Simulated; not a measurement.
CuH: results and run times by method

The system is a crystal of composition CuH. A run at the PBE0 level (2 atoms, 8×8×8 k mesh) took 36 s, on 2 threads of an Arm Neoverse V2. Every run below took under a minute.

Cell: 2 atoms, space group F-43m, edges of 2.812 Å, angles of 60°, 7.86 Å³ per atom. Single points with forces and stress, computed with an electronic-structure code. Settings: no spin polarisation.

Method   Basis        k mesh    Gap (eV)  Pressure (GPa)  Wall time  Hardware                    Notes
PBE      PAW, 420 eV  8×8×8     0.48      3.5             0.35 s     4 threads, Arm Neoverse V1
r²SCAN   PAW, 500 eV  10×10×10  0.85      0.0             1.9 s      2 threads, Arm Neoverse V2  also bands on a path
PBE0     PAW, 420 eV  8×8×8     2.13      3.3             36 s       2 threads, Arm Neoverse V2  also bands on a path
r²SCAN0  PAW, 500 eV  8×8×8     2.32      1.8             44 s       2 threads, Arm Neoverse V2  also bands on a path
r²SCANh  PAW, 500 eV  8×8×8     1.29      0.5             41 s       2 threads, Arm Neoverse V2  also bands on a path

No ratio to PBE is drawn for the higher levels, since the runs differ in hardware and settings. From PBE to PBE0 the gap goes from 0.48 to 2.13 eV.

The starting cell is the same as above. Relaxation of cell and atoms, run with an electronic-structure code. Further output: fields on a grid. Settings: plane waves to 420 eV with PAW; a 6×6×6 k mesh; no spin polarisation. HSE06 took 31 s on 2 threads of an Arm Neoverse V2. Result: relaxed volume 8.13 Å³/atom, gap 1.94 eV.

Starting cell: 2 atoms, space group F-43m, edges of 2.841 Å, angles of 60°, 8.10 Å³ per atom. Relaxations of cell and atoms, run with an electronic-structure code. Settings: a 10×10×10 k mesh; no spin polarisation. Each run used 2 threads of an Arm Neoverse V2.

Method  Basis        Relaxed volume (Å³/atom)  Gap (eV)  Wall time
PBEsol  PAW, 420 eV  7.70                      0.64      2.7 s
r²SCAN  PAW, 500 eV  7.86                      0.85      6.3 s

No cost ratio is given, since the runs differ in settings.

The PBE0 run was launched with:
    dft run input.yaml --threads 2 --pin off --max-ram 2211MiB --backend cpu --events-out ev --progress --plain --runs-dir out

Times are wall-clock times, each measured once on a host shared with other jobs, which makes it rough. The times of the program are those of a development build of December 2026. Gaps are read on the k mesh, which can miss the band edges. Results belong to these settings; their convergence is not shown here.
